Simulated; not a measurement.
# C2HCl2: results and run times by method

C2HCl2 has 5 atoms, and is taken here with a charge of +1 and with spin multiplicity 1. A run at the CCSD(T)/def2-TZVPP level (160 basis functions) finished in 23 s, on 2 threads of an Arm Neoverse V1. Every run below took under a minute.

Neighbour distances: Cl–Cl 2.01 Å, C–Cl 1.73 to 2.07 Å, C–C 1.33 Å, C–H 1.08 Å. Single points, computed with an electronic-structure code. Settings: def2-TZVPP (160 functions). Hardware for each run: 2 threads of an Arm Neoverse V1.

| Method | Energy (hartree) | Correlation energy (hartree) | HOMO–LUMO gap (eV) | Wall time | Notes |
| --- | --- | --- | --- | --- | --- |
| PBE-D4 | −996.24355 | – | – | 1.6 s |  |
| r²SCAN-D4 | −996.59370 | – | – | 3.3 s |  |
| B3LYP-D4 | −996.73377 | – | – | 2.5 s |  |
| PBE0-D4 | −996.30417 | – | 4.96 | 2.3 s |  |
| ωB97M-V | −996.62780 | – | – | 7.0 s |  |
| CCSD(T) | −995.54905 | −0.73993 | – | 23 s | 12 frozen orbitals |

On like hardware and at like settings, r²SCAN-D4 took about 2.1 times as long as PBE-D4, ωB97M-V about 4.5 times and CCSD(T) about 15 times.

The CCSD(T) run was launched with `dft run in.yaml --threads 2 --pin off --events-out ev --progress --plain --max-ram 4352MiB`.

Each time is the wall time of a single run on a host shared with other jobs, which makes it rough. The times of the program are those of a development build of December 2026. Unless noted, its times include a search for a lower state from other starts. Results belong to these settings; their convergence is not shown here.
